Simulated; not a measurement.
# CH3B2FO: results and run times by method

CH3B2FO (SMILES BB1OC1F) has 8 atoms, and is taken here as neutral and with spin multiplicity 1. A run at the CCSD(T)/def2-TZVPP level (197 basis functions) finished in 85 s, on 2 threads of an Arm Neoverse V1. Every run below took under five minutes.

Neighbour distances include: C–F 1.35 Å, C–O 1.42 Å, B–O 1.35 Å, B–C 1.53 Å. Single points, run with an electronic-structure code. Hardware for each run: 2 threads of an Arm Neoverse V1.

| Method | Basis | Energy (hartree) | Correlation energy (hartree) | HOMO–LUMO gap (eV) | Dipole (D) | Wall time | Notes |
| --- | --- | --- | --- | --- | --- | --- | --- |
| LDA | def2-TZVPP (197 functions) | −262.63852 | – | 3.22 | – | 1.7 s |  |
| revPBE-D4 | def2-TZVPP (197 functions) | −264.67231 | – | 3.36 | – | 2.2 s |  |
| B97M-V | def2-TZVPP (197 functions) | −264.70415 | – | 3.83 | – | 9.5 s |  |
| r²SCAN-D4 | def2-TZVPP (197 functions) | −264.60281 | – | 3.85 | 1.55 | 4.6 s | also forces |
| HSE06-D4 | def2-TZVPP (197 functions) | −264.43262 | – | 4.77 | – | 3.1 s |  |
| LC-ωPBE | def2-TZVPP (197 functions) | −264.56543 | – | 10.57 | – | 2.6 s |  |
| PBE0-D4 | def2-TZVPP (197 functions) | −264.44592 | – | 5.55 | – | 2.8 s |  |
| B2PLYP | def2-TZVPP (197 functions) | −264.54944 | – | – | – | 5.5 s | 5 frozen orbitals |
| MP2 | def2-QZVPP (375 functions) | −264.25008 | −0.89206 | – | – | 18 s | 5 frozen orbitals |
| RPA@PBE | def2-TZVPP (197 functions) | −264.61169 | −1.32593 | – | – | 5.5 s | 5 frozen orbitals |
| CCSD(T) | def2-TZVPP (197 functions) | −264.23170 | −0.88550 | – | – | 85 s | 5 frozen orbitals |

With matching settings and hardware, B2PLYP/def2-TZVPP took about 3.2 times as long as LDA/def2-TZVPP, RPA@PBE/def2-TZVPP about 3.2 times and CCSD(T)/def2-TZVPP about 49 times. No ratio to LDA/def2-TZVPP is drawn for r²SCAN-D4/def2-TZVPP or MP2/def2-QZVPP, since the runs differ in settings.

The CCSD(T)/def2-TZVPP run was launched with `dft run in.yaml --threads 2 --pin off --events-out ev --progress --plain --max-ram 4352MiB`.

Each time is the wall time of a single run on a shared host, where other jobs can slow it. The program was a development build of December 2026, and later builds may differ in speed. Unless noted, its times include a search for a lower state from other starts. The results hold for the settings shown, and need not be converged.
